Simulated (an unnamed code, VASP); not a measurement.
# What PBE and r²SCAN cost for KZnPO4

The system is a periodic cell of composition KZnPO4. A run at the r²SCAN level (28 atoms, 3×3×4 k mesh) finished in 3.8 min in the unnamed code, on 1 thread of an Arm Neoverse V2.

Cell: 28 atoms, space group Pna2_1, edges of 8.730, 9.165 and 5.354 Å, angles of 90°, 15.30 Å³ per atom. Single points with forces, stress, populations and field gradients, run with the unnamed code. Settings: a 3×3×4 k mesh; no spin polarisation. Each one ran with 1 thread of an Arm Neoverse V2.

| Method | Basis | Gap (eV) | Pressure (GPa) | Largest force (eV/Å) | Wall time | Notes |
| --- | --- | --- | --- | --- | --- | --- |
| PBE | PAW, 420 eV | 3.98 | 0.1 | 0.023 | 2.2 min | also fields on a grid |
| r²SCAN | PAW, 500 eV | 4.54 | −4.1 | 0.557 | 3.8 min |  |

No ratio is drawn from the two times, since the runs differ in settings.

The cell is the same as above. Single point with forces, stress and field gradients, computed with VASP 6.6.1. Settings: plane waves to 580 eV with PAW (K_sv, O, P, Zn); a 3×3×4 k mesh; no spin polarisation. r²SCAN result: gap 4.54 eV, pressure −4.5 GPa, largest force 0.663 eV/Å.

The forces show that the atoms are well away from equilibrium.

The r²SCAN (unnamed code) run was launched with `dft run input.yaml --threads 1 --pin off --max-ram 3072MiB --backend cpu --events-out ev --progress --plain --runs-dir out`.

Times are wall-clock times, each measured once on a host shared with other jobs, which makes it rough. The times of the unnamed code are those of a development build of December 2026. Gaps are read on the k mesh, which can miss the band edges. Results belong to these settings; their convergence is not shown here.
